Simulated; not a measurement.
# How long does CCSD(T) take for GeSiPH5O?

GeSiPH5O (SMILES [OH][GeH]1[SiH2][PH]1) has 9 atoms, and is taken here as neutral and with spin multiplicity 1. A run at the CCSD(T)/def2-SVP level (107 basis functions) took 11 s, on 2 threads of an AMD EPYC 7R43 (Zen 3).

Neighbour distances include: Ge–P 2.37 Å, Ge–Si 2.32 Å, Ge–O 1.81 Å, Si–P 2.30 Å. Single points, run with an electronic-structure code. Hardware for each run: 2 threads of an AMD EPYC 7R43 (Zen 3).

| Method | Basis | Energy (hartree) | Correlation energy (hartree) | Wall time | Notes |
| --- | --- | --- | --- | --- | --- |
| MP2 | def2-TZVPP (233 functions) | −2783.63830 | −0.77145 | 7.8 s | 20 frozen orbitals |
| CCSD(T) | def2-SVP (107 functions) | −2782.97206 | −0.69229 | 11 s | 20 frozen orbitals |

No ratio is drawn from the two times, since the runs differ in settings.

The CCSD(T)/def2-SVP run was launched with `dft run input.yaml --threads 2 --pin off --max-ram 4350MiB --events-out events.jsonl --progress --plain --runs-dir runs`.

Each time is the wall time of a single run on a shared host, where other jobs can slow it. The program was a development build of December 2026, and later builds may differ in speed. Unless noted, its times include a search for a lower state from other starts. Results belong to these settings; their convergence is not shown here.
